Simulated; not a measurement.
# What PBE and r²SCAN cost for Ni3AgC

The system is a crystal of composition Ni3AgC. A run at the r²SCAN level (5 atoms, 10×10×10 k mesh) took 27 s, on 1 thread of an Arm Neoverse V1. Every run below took under a minute.

Cell: 5 atoms, space group Pm-3m, edges of 3.836 Å, angles of 90°, 11.29 Å³ per atom. Single points with forces and stress, run with an electronic-structure code. Settings: a 10×10×10 k mesh; no spin polarisation. Each one ran with 1 thread of an Arm Neoverse V1.

| Method | Basis | Gap (eV) | Pressure (GPa) | Wall time |
| --- | --- | --- | --- | --- |
| PBE | PAW, 420 eV | none | −0.1 | 8.0 s |
| r²SCAN | PAW, 500 eV | none | −5.7 | 27 s |

No cost ratio is given, since the runs differ in settings.

The r²SCAN run was launched with `dft run input.yaml --threads 1 --pin off --max-ram 2560MiB --backend cpu --events-out ev --progress --plain --runs-dir out`.

Each time is the wall time of a single run on a shared host, where other jobs can slow it. The times of the program are those of a development build of December 2026. The results hold for the settings shown, and need not be converged.
